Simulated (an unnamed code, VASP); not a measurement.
TlCl at 9 levels of theory: results, times and hardware

The system is a crystal of composition TlCl. A run at the G₀W₀@PBE level (2 atoms, 3×3×3 k mesh) finished in 47 s in VASP, with 4 MPI ranks on an Intel Xeon 6975P-C (Granite Rapids).

Cell: 2 atoms, space group Pm-3m, edges of 3.834 Å, angles of 90°, 28.18 Å³ per atom. Single points, computed with VASP 6.6.1. Settings: no spin polarisation.

Method    Basis                         k mesh  Gap (eV)  Pressure (GPa)  Wall time  Hardware                                                 Notes
PBE       PAW (Cl, Tl_d), 520 eV        6×6×6   2.08      –               17 s       2 MPI ranks, Intel Xeon Platinum 8375C (Ice Lake)        also bands on a path
LAK       PAW (Cl, Tl_d), 520 eV        6×6×6   2.76      –               59 s       2 MPI ranks, Intel Xeon Platinum 8375C (Ice Lake)        also bands on a path
r²SCAN    PAW (Cl, Tl_d), 420 eV        6×6×6   2.51      0.0             86 s       1 MPI rank, Intel Xeon 6975P-C (Granite Rapids)          also bands on a path
HF        PAW (Cl, Tl_d), 400 eV        4×4×4   8.33      5.6             4.1 min    1 MPI rank, Intel Xeon Platinum 8488C (Sapphire Rapids)
B3LYP     PAW (Cl, Tl_d), 520 eV        4×4×4   3.31      2.9             11 min     1 MPI rank, Intel Xeon Platinum 8259CL (Cascade Lake)    PRECFOCK = Fast; also bands on a path
B3LYP     PAW (Cl, Tl_d), 400 eV        4×4×4   3.35      2.8             12 min     1 × NVIDIA H100 + 1 MPI rank, AMD EPYC 7R13 (Zen 3)
HSE06     PAW (Cl, Tl_d), 400 eV        6×6×6   2.84      0.9             35 min     1 MPI rank, AMD EPYC 7R13 (Zen 3)
PBE0      PAW (Cl, Tl_d), 400 eV        4×4×4   3.53      0.7             3.8 min    1 MPI rank, AMD EPYC 9R14 (Zen 4)                        also fields on a grid
G₀W₀@PBE  PAW (Cl_GW, Tl_d_GW), 300 eV  3×3×3   5.30      –               47 s       4 MPI ranks, Intel Xeon 6975P-C (Granite Rapids)         676 bands; screening to 200 eV; PRECFOCK = Fast

No ratio to PBE is drawn for the higher levels, because of different hardware or settings or possibly different loads on the hosts. The gap is 0.68 eV wider with LAK than with PBE. The 5.30 eV of G₀W₀@PBE is a quasiparticle gap; its starting point has 3.97 eV. The times of LAK, HF, B3LYP (CPU), B3LYP (GPU), HSE06 and PBE0 include a first step with PBE, which took 6.3 s, 4.2 s, 14 s, 21 s, 12 s and 4.9 s. Of the 47 s for G₀W₀@PBE, the GW step itself took 40 s.

The starting cell is the same as above. Relaxations of cell and atoms, run with the unnamed code. Settings: no spin polarisation.

Method  Basis        k mesh  Relaxed volume (Å³/atom)  Gap (eV)  Hardware                                                 Notes
PBE-D4  PAW, 420 eV  7×7×7   30.82                     2.65      2 threads, Intel Xeon at 2.5 GHz (Skylake/Cascade Lake)
r²SCAN  PAW, 500 eV  8×8×8   28.25                     2.50      1 thread, Intel Xeon 6975P-C (Granite Rapids)            also fields on a grid
HF      PAW, 420 eV  4×4×4   35.66                     9.04      2 threads, Intel Xeon Platinum 8259CL (Cascade Lake)
B3LYP   PAW, 420 eV  4×4×4   31.49                     3.60      2 threads, Intel Xeon at 2.5 GHz (Skylake/Cascade Lake)

No ratio to PBE-D4 is drawn for r²SCAN or B3LYP, since the runs differ in hardware or settings.

The cell is the same as at the start above. Single points, computed with the unnamed code. Settings: plane waves to 420 eV with PAW; a 4×4×4 k mesh; no spin polarisation.

Method    Gap (eV)  Pressure (GPa)  Hardware                                                Notes
PBE       2.07      1.4             1 thread, Intel Xeon at 2.5 GHz (Skylake/Cascade Lake)  also forces and stress
G₀W₀@PBE  3.28      –               1 × NVIDIA H100 + 2 threads, AMD EPYC 7R13 (Zen 3)      417 empty bands; screening to 220 eV; contour deformation

The 3.28 eV of G₀W₀@PBE is a quasiparticle gap; its starting point has 2.07 eV.

Each step of the G₀W₀@PBE (VASP) run was launched with:
    mpirun -np 4 vasp_std > vasp.out

Times are wall-clock times, each measured once on a shared host, where other jobs can slow it. Other jobs may have used the GPU too. Gaps are read on the k mesh, which can miss the band edges. The results hold for the settings shown, and need not be converged.
